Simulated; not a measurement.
# Timings for C5H5BO: r²SCAN, CCSD(T) and more

C5H5BO (SMILES O=CB1C=CC=C1) has 12 atoms, and is taken here as neutral and with spin multiplicity 1. A run at the CCSD(T)/def2-SVP level (123 basis functions) took 33 s, on 2 threads of an Arm Neoverse V1. Every run below took under a minute.

Neighbour distances: C–O 1.22 Å, C–C 1.35 to 1.51 Å, B–C 1.57 to 1.58 Å, C–H 1.09 to 1.12 Å. Single points, run with an electronic-structure code. Each one ran with 2 threads of an Arm Neoverse V1.
- MP2 (def2-TZVPP, 287 functions; 7 frozen orbitals): 15 s; energy −292.92752 hartree, correlation energy −1.09141 hartree
- CCSD(T) (def2-SVP, 123 functions; 7 frozen orbitals): 33 s; energy −292.48853 hartree, correlation energy −0.98194 hartree

No ratio is drawn from the two times, since the runs differ in settings.

Another geometry was used too. Neighbour distances: C–O 1.20 Å, C–C 1.34 to 1.48 Å, B–C 1.54 to 1.57 Å, C–H 1.08 to 1.14 Å. Single point, run with an electronic-structure code. Settings: def2-SVP (123 functions); no search from other starts. r²SCAN-D4 took 2.2 s on 2 threads of an Arm Neoverse V1. Result: energy −293.13726 hartree, HOMO–LUMO gap 1.97 eV.

The CCSD(T)/def2-SVP run was launched with `dft run input.yaml --threads 2 --pin off --max-ram 5220MiB --events-out events.jsonl --progress --plain --runs-dir runs`.

Each time is the wall time of a single run on a host shared with other jobs, which makes it rough. The program was a development build of December 2026, and later builds may differ in speed. Unless noted, its times include a search for a lower state from other starts. Results belong to these settings; their convergence is not shown here.
